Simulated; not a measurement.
# What PBE and CCSD(T) cost for CH5MgSi

CH5MgSi has 8 atoms, and is taken here with a charge of +1 and with spin multiplicity 1. A run at the CCSD(T)/def2-TZVPP level (175 basis functions) took 47 s, on 2 threads of an Intel Xeon at 2.7 GHz. Every run below took under a minute.

Neighbour distances: Si–C 1.89 Å, Mg–C 2.06 Å, Si–H 1.48 to 1.49 Å, C–H 1.09 Å. Single points, run with an electronic-structure code. Settings: def2-TZVPP (175 functions). Each one ran with 2 threads of an Intel Xeon at 2.7 GHz.
- PBE-D4: 2.7 s; energy −530.09115 hartree
- r²SCAN-D4: 4.7 s; energy −530.34160 hartree
- B3LYP-D4: 4.3 s; energy −530.48035 hartree
- PBE0-D4: 3.5 s; energy −530.14547 hartree, HOMO–LUMO gap 3.99 eV
- ωB97M-V: 10 s; energy −530.35691 hartree
- CCSD(T) (7 frozen orbitals): 47 s; energy −529.62754 hartree, correlation energy −0.54725 hartree

With matching settings and hardware, r²SCAN-D4 took about 1.8 times as long as PBE-D4, ωB97M-V about 3.8 times and CCSD(T) about 18 times.

The CCSD(T) run was launched with `dft run in.yaml --threads 2 --pin off --events-out ev --progress --plain --max-ram 4352MiB`.

Times are wall-clock times, each measured once on a shared host, where other jobs can slow it. The times of the program are those of a development build of December 2026. Unless noted, its times include a search for a lower state from other starts. Results belong to these settings; their convergence is not shown here.
